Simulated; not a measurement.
# GeSiH6S2: results and run times by method

GeSiH6S2 (SMILES S[SiH](S)[GeH3]) has 10 atoms, and is taken here as neutral and with spin multiplicity 1. A run at the CCSD(T)/def2-SVP level (116 basis functions) finished in 9.3 s, on 2 threads of an Intel Xeon at 2.7 GHz. Every run below took under ten seconds.

Neighbour distances include: Ge–Si 2.38 Å, Si–S 2.14 to 2.16 Å, Ge–H 1.54 Å, S–H 1.35 Å. Single points, run with an electronic-structure code. Each run used 2 threads of an Intel Xeon at 2.7 GHz.
- MP2 (def2-TZVPP, 258 functions; 24 frozen orbitals): 8.1 s; energy −3163.69550 hartree, correlation energy −0.74420 hartree
- CCSD(T) (def2-SVP, 116 functions; 24 frozen orbitals): 9.3 s; energy −3162.97570 hartree, correlation energy −0.67240 hartree

No cost ratio is given, since the runs differ in settings.

Another geometry was used too. Neighbour distances include: Ge–Si 2.35 Å, Si–S 2.15 to 2.16 Å, Ge–H 1.49 to 1.50 Å, S–H 1.32 to 1.33 Å. Single point, computed with an electronic-structure code. Settings: def2-SVP (116 functions); no search from other starts. r²SCAN-D4 took 2.4 s on 2 threads of an Intel Xeon at 2.7 GHz. Result: energy −3165.85411 hartree, HOMO–LUMO gap 5.55 eV.

The CCSD(T)/def2-SVP run was launched with `dft run input.yaml --threads 2 --pin off --max-ram 5220MiB --events-out events.jsonl --progress --plain --runs-dir runs`.

Each time is the wall time of a single run on a shared host, where other jobs can slow it. The program was a development build of December 2026, and later builds may differ in speed. Unless noted, its times include a search for a lower state from other starts. Results belong to these settings; their convergence is not shown here.
